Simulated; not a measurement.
# Timings for In4Sn: PBE, PBE0 and more

In4Sn has 5 atoms, and is taken here with a charge of −1 and with spin multiplicity 2. A run at the PBE0-D4/def2-TZVPD level (280 basis functions) finished in 65 s, on 4 threads of an Arm Neoverse V1.

Neighbour distances: In–Sn 2.80 to 2.89 Å, In–In 2.91 Å. Single points, run with an electronic-structure code. Settings: def2-TZVPD (280 functions); unrestricted; no search from other starts; core potential. Hardware for each run: 4 threads of an Arm Neoverse V1.

| Method | Energy (hartree) | Wall time | Notes |
| --- | --- | --- | --- |
| PBE-D4 | −975.07910 | 34 s | started from an earlier run |
| r²SCAN-D4 | −975.40626 | 93 s | started from an earlier run |
| PBE0-D4 | −975.05718 | 65 s |  |

No ratio to PBE-D4 is drawn for r²SCAN-D4 or PBE0-D4, because of different settings or a start from an earlier run. The highest filled level lies above zero in at least one run, where the extra charge is then held only by the finite basis.

The PBE0-D4 run was launched with `dft run in.yaml --threads 4 --pin off --events-out ev --progress --plain --max-ram 4787MiB`.

Each time is the wall time of a single run on a host shared with other jobs, which makes it rough. The program was a development build of December 2026, and later builds may differ in speed. The results hold for the settings shown, and need not be converged.
